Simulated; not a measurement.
GeSi4H12 at 8 levels of theory: results, times and hardware

GeSi4H12 has 17 atoms, and is taken here as neutral and with spin multiplicity 1. A run at the CCSD(T)/def2-SVP level (164 basis functions) finished in 26 s, on 4 threads of an Arm Neoverse V2, building on an earlier run. Every run below took under a minute.

Neighbour distances: Ge–Si 2.38 to 2.39 Å, Si–Si 2.35 Å, Ge–H 1.54 Å, Si–H 1.49 to 1.50 Å. Single points, run with an electronic-structure code. Settings: no search from other starts. Hardware for each run: 4 threads of an Arm Neoverse V2.

Method      Basis                      Energy (hartree)  Correlation energy (hartree)  HOMO–LUMO gap (eV)  Dipole (D)  Wall time  Notes
PBE-D4      def2-TZVP (268 functions)  −3241.29565       –                             5.56                0.09        4.2 s      started from an earlier run; also forces
r²SCAN-D4   def2-TZVP (268 functions)  −3242.10306       –                             6.00                –           6.5 s      started from an earlier run
HF          STO-3G (66 functions)      −3201.21495       –                             17.54               –           0.30 s
B3LYP-D4    def2-TZVP (268 functions)  −3242.39023       –                             7.00                –           5.5 s      started from an earlier run
PBE0-D4     def2-TZVP (268 functions)  −3241.47729       –                             7.36                –           7.0 s      started from an earlier run
r²SCAN0-D4  def2-TZVP (268 functions)  −3242.07342       –                             7.62                –           8.5 s      started from an earlier run
MP2         def2-TZVP (268 functions)  −3238.85377       −0.73567                      –                   –           4.8 s      29 frozen orbitals; started from an earlier run
CCSD(T)     def2-SVP (164 functions)   −3238.20879       −0.76256                      –                   –           26 s       29 frozen orbitals; started from an earlier run

No ratio to PBE-D4/def2-TZVP is drawn for the higher levels, since the runs differ in settings.

The CCSD(T)/def2-SVP run was launched with:
    dft run in.yaml --threads 4 --pin off --events-out ev --progress --plain --max-ram 4787MiB

Each time is the wall time of a single run on a host shared with other jobs, which makes it rough. The program was a development build of December 2026, and later builds may differ in speed. The results hold for the settings shown, and need not be converged.
